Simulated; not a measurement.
# How long does CCSD(T) take for C2H4NSi?

C2H4NSi has 8 atoms, and is taken here with a charge of +1 and with spin multiplicity 1. A run at the CCSD(T)/def2-TZVPP level (191 basis functions) finished in 52 s, on 2 threads of an Intel Xeon Platinum 8259CL (Cascade Lake). Every run below took under a minute.

Neighbour distances: Si–C 1.73 to 1.74 Å, C–N 1.26 Å, N–H 1.02 Å, C–H 1.09 Å. Single points, computed with an electronic-structure code. Settings: def2-TZVPP (191 functions). Each one ran with 2 threads of an Intel Xeon Platinum 8259CL (Cascade Lake).

| Method | Energy (hartree) | Correlation energy (hartree) | HOMO–LUMO gap (eV) | Wall time | Notes |
| --- | --- | --- | --- | --- | --- |
| PBE-D4 | −422.21023 | – | – | 2.4 s |  |
| r²SCAN-D4 | −422.40907 | – | – | 4.7 s |  |
| B3LYP-D4 | −422.54439 | – | – | 4.3 s |  |
| PBE0-D4 | −422.22876 | – | 3.55 | 2.9 s |  |
| ωB97M-V | −422.42955 | – | – | 8.5 s |  |
| CCSD(T) | −421.78631 | −0.68854 | – | 52 s | 8 frozen orbitals |

On like hardware and at like settings, r²SCAN-D4 took about 2.0 times as long as PBE-D4, ωB97M-V about 3.6 times and CCSD(T) about 22 times.

The CCSD(T) run was launched with `dft run in.yaml --threads 2 --pin off --events-out ev --progress --plain --max-ram 4352MiB`.

Each time is the wall time of a single run on a host shared with other jobs, which makes it rough. The times of the program are those of a development build of December 2026. Unless noted, its times include a search for a lower state from other starts. The results hold for the settings shown, and need not be converged.
